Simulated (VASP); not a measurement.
TcN at 3 levels of theory: results, times and hardware

The system is a crystal of composition TcN. A run at the r²SCAN level (2 atoms, 10×10×10 k mesh) finished in 70 s in VASP, with 1 MPI rank on an AMD EPYC 7R13 (Zen 3).

Cell: 2 atoms, space group F-43m, edges of 3.246 Å, angles of 60°, 12.09 Å³ per atom. Single points, run with VASP 6.6.1. Settings: no spin polarisation.

Method  Basis                   k mesh    Gap (eV)  Pressure (GPa)  Wall time  Hardware                                                 Notes
LDA     PAW (N, Tc_pv), 600 eV  12×12×12  none      −16.1           18 s       1 MPI rank, Intel Xeon Platinum 8488C (Sapphire Rapids)
PBE     PAW (N, Tc_pv), 600 eV  10×10×10  none      −3.9            16 s       1 MPI rank, AMD EPYC 7R13 (Zen 3)                        also fields on a grid
r²SCAN  PAW (N, Tc_pv), 660 eV  10×10×10  none      −6.6            70 s       1 MPI rank, AMD EPYC 7R13 (Zen 3)

No ratio to PBE is drawn for r²SCAN, since the runs differ in settings. The time of r²SCAN includes a first step with PBE, which took 16 s.

Each step of the r²SCAN run was launched with:
    mpirun -np 1 vasp_std > vasp.out

Each time is the wall time of a single run on a host shared with other jobs, which makes it rough. The results hold for the settings shown, and need not be converged.
